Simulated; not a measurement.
# Timings for C5H5ClF2: HF and r²SCAN

C5H5ClF2 (SMILES CC#CC(F)(Cl)CF) has 13 atoms, and is taken here as neutral and with spin multiplicity 1. A run at the r²SCAN-D4/def2-SVP level (141 basis functions) finished in 1.9 s, on 4 threads of an Arm Neoverse V2.

Neighbour distances: C–Cl 1.81 Å, C–F 1.37 Å, C–C 1.20 to 1.53 Å, C–H 1.09 Å. Single points, run with an electronic-structure code. Each run used 4 threads of an Arm Neoverse V2.

| Method | Basis | Energy (hartree) | Wall time | Notes |
| --- | --- | --- | --- | --- |
| r²SCAN-D4 | def2-SVP (141 functions) | −852.67695 | 1.9 s | no search from other starts |
| HF | STO-3G (49 functions) | −840.50672 | 0.18 s |  |

No ratio is drawn from the two times, since the runs differ in settings.

The r²SCAN-D4/def2-SVP run was launched with `dft run input.yaml --threads 4 --pin off --max-ram 7830MiB --events-out events.jsonl --progress --plain --runs-dir runs`.

Each time is the wall time of a single run on a host shared with other jobs, which makes it rough. The program was a development build of December 2026, and later builds may differ in speed. Unless noted, its times include a search for a lower state from other starts. The results hold for the settings shown, and need not be converged.
